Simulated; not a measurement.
How long does CCSD(T) take for ZnGeNH2Cl?

ZnGeNH2Cl has 6 atoms, and is taken here as neutral and with spin multiplicity 1. A run at the CCSD(T)/def2-SVP level (105 basis functions) took 7.2 s, on 2 threads of an Intel Xeon 6975P-C (Granite Rapids). Every run below took under ten seconds.

Neighbour distances include: Ge–Cl 2.25 Å, Ge–N 1.82 Å, Zn–N 1.85 Å, Zn–H 1.52 Å. Single points, computed with an electronic-structure code. Each run used 2 threads of an Intel Xeon 6975P-C (Granite Rapids).

Method   Basis                       Energy (hartree)  Correlation energy (hartree)  HOMO–LUMO gap (eV)  Dipole (D)  Wall time  Notes
PBE0     def2-TZVPD (206 functions)  −4371.93147       –                             5.50                3.22        5.1 s      also forces
MP2      def2-TZVPP (213 functions)  −4369.85559       −1.47458                      –                   –           4.2 s      20 frozen orbitals
CCSD(T)  def2-SVP (105 functions)    −4368.54938       −0.90500                      –                   –           7.2 s      20 frozen orbitals

No ratio to PBE0/def2-TZVPD is drawn for MP2/def2-TZVPP or CCSD(T)/def2-SVP, since the runs differ in settings.

Another geometry was used too. Neighbour distances include: Ge–Cl 2.18 Å, Ge–N 1.81 Å, Zn–N 1.85 Å, Zn–H 1.49 Å. Single point, computed with an electronic-structure code. Settings: def2-SVP (105 functions); no search from other starts. r²SCAN-D4 took 1.1 s on 2 threads of an Intel Xeon 6975P-C (Granite Rapids). Result: energy −4371.83226 hartree, HOMO–LUMO gap 4.03 eV.

The CCSD(T)/def2-SVP run was launched with:
    dft run input.yaml --threads 2 --pin off --max-ram 4350MiB --events-out events.jsonl --progress --plain --runs-dir runs

Times are wall-clock times, each measured once on a host shared with other jobs, which makes it rough. The times of the program are those of a development build of December 2026. Unless noted, its times include a search for a lower state from other starts. The results hold for the settings shown, and need not be converged.
